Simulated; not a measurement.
# CH5AlBeSn: results and run times by method

CH5AlBeSn has 9 atoms, and is taken here as neutral and with spin multiplicity 1. A run at the r²SCAN-D4/def2-SVP level (92 basis functions) needed 5.1 s, on 1 thread of an Intel Xeon at 2.5 GHz (Skylake/Cascade Lake).

Neighbour distances include: Sn–C 2.23 Å, Al–C 1.98 Å, Be–Al 2.54 Å, Be–C 1.70 Å. Single points, computed with an electronic-structure code. Each run used 1 thread of an Intel Xeon at 2.5 GHz (Skylake/Cascade Lake).

| Method | Basis | Energy (hartree) | Wall time | Notes |
| --- | --- | --- | --- | --- |
| r²SCAN-D4 | def2-SVP (92 functions) | −512.42056 | 5.1 s | no search from other starts; core potential |
| HF | STO-3G (51 functions) | −6256.99847 | 1.9 s |  |

No ratio is drawn from the two times, since the runs differ in settings.

The r²SCAN-D4/def2-SVP run was launched with `dft run input.yaml --threads 1 --pin off --max-ram 2610MiB --events-out events.jsonl --progress --plain --runs-dir runs`.

Times are wall-clock times, each measured once on a host shared with other jobs, which makes it rough. The program was a development build of December 2026, and later builds may differ in speed. Unless noted, its times include a search for a lower state from other starts. The results hold for the settings shown, and need not be converged.
